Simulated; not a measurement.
# Timings for AuI2: PBE and r²SCAN

The system is a crystal of composition AuI2. A relaxation of cell and atoms at the r²SCAN level (6 atoms, 10×10×4 k mesh) finished in 11 min, on 1 thread of an Arm Neoverse V1.

Starting cell: 6 atoms, space group P4_2/mmc, edges of 4.118, 4.118 and 15.424 Å, angles of 90°, 43.58 Å³ per atom. Relaxations of cell and atoms, run with an electronic-structure code. Settings: a 10×10×4 k mesh; no spin polarisation.

| Method | Basis | Relaxed volume (Å³/atom) | Gap (eV) | Wall time | Hardware | Notes |
| --- | --- | --- | --- | --- | --- | --- |
| PBE | PAW, 420 eV | 46.44 | none | 8.2 min | 1 thread, Intel Xeon Platinum 8488C (Sapphire Rapids) | also fields on a grid |
| r²SCAN | PAW, 500 eV | 44.00 | none | 11 min | 1 thread, Arm Neoverse V1 |  |

No cost ratio is given, since the runs differ in hardware and settings.

The r²SCAN run was launched with `dft run input.yaml --threads 1 --pin off --max-ram 2560MiB --backend cpu --events-out ev --progress --plain --runs-dir out`.

Each time is the wall time of a single run on a shared host, where other jobs can slow it. The times of the program are those of a development build of December 2026. Results belong to these settings; their convergence is not shown here.
